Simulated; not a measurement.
# How long does CCSD(T) take for CH3FOSSi?

CH3FOSSi (SMILES OC1S[SiH]1F) has 8 atoms, and is taken here as neutral and with spin multiplicity 1. A run at the CCSD(T)/def2-TZVPP level (219 basis functions) needed 95 s, on 2 threads of an AMD EPYC 9B14.

Neighbour distances include: Si–S 2.06 Å, Si–F 1.59 Å, C–S 1.94 Å, Si–C 1.83 Å. Single points, run with an electronic-structure code. Hardware for each run: 2 threads of an AMD EPYC 9B14.

| Method | Basis | Energy (hartree) | Correlation energy (hartree) | HOMO–LUMO gap (eV) | Dipole (D) | Wall time | Notes |
| --- | --- | --- | --- | --- | --- | --- | --- |
| LDA | def2-TZVPP (219 functions) | −898.78660 | – | 5.11 | – | 1.2 s |  |
| revPBE-D4 | def2-TZVPP (219 functions) | −902.65466 | – | 5.21 | – | 2.0 s |  |
| B97M-V | def2-TZVPP (219 functions) | −902.60420 | – | 5.77 | – | 7.0 s |  |
| r²SCAN-D4 | def2-TZVPP (219 functions) | −902.68789 | – | 5.70 | 1.61 | 4.5 s | also forces |
| CAM-B3LYP-D4 | def2-TZVPP (219 functions) | −902.78950 | – | 9.75 | – | 3.6 s |  |
| HSE06-D4 | def2-TZVPP (219 functions) | −902.33840 | – | 6.59 | – | 3.4 s |  |
| PBE0-D4 | def2-TZVPP (219 functions) | −902.36189 | – | 7.37 | – | 3.1 s |  |
| B2PLYP | def2-TZVPP (219 functions) | −902.45484 | – | – | – | 5.5 s | 13 frozen orbitals |
| MP2 | def2-QZVPP (401 functions) | −901.59760 | −1.01989 | – | – | 17 s | 13 frozen orbitals |
| RPA@PBE | def2-TZVPP (219 functions) | −901.96454 | −1.48415 | – | – | 4.8 s | 13 frozen orbitals |
| CCSD(T) | def2-TZVPP (219 functions) | −901.55463 | −1.00727 | – | – | 95 s | 13 frozen orbitals |

On like hardware and at like settings, B2PLYP/def2-TZVPP took about 4.4 times as long as LDA/def2-TZVPP, RPA@PBE/def2-TZVPP about 3.8 times and CCSD(T)/def2-TZVPP about 76 times. No ratio to LDA/def2-TZVPP is drawn for r²SCAN-D4/def2-TZVPP or MP2/def2-QZVPP, since the runs differ in settings.

The CCSD(T)/def2-TZVPP run was launched with `dft run in.yaml --threads 2 --pin off --events-out ev --progress --plain --max-ram 4352MiB`.

Each time is the wall time of a single run on a host shared with other jobs, which makes it rough. The times of the program are those of a development build of December 2026. Unless noted, its times include a search for a lower state from other starts. Results belong to these settings; their convergence is not shown here.
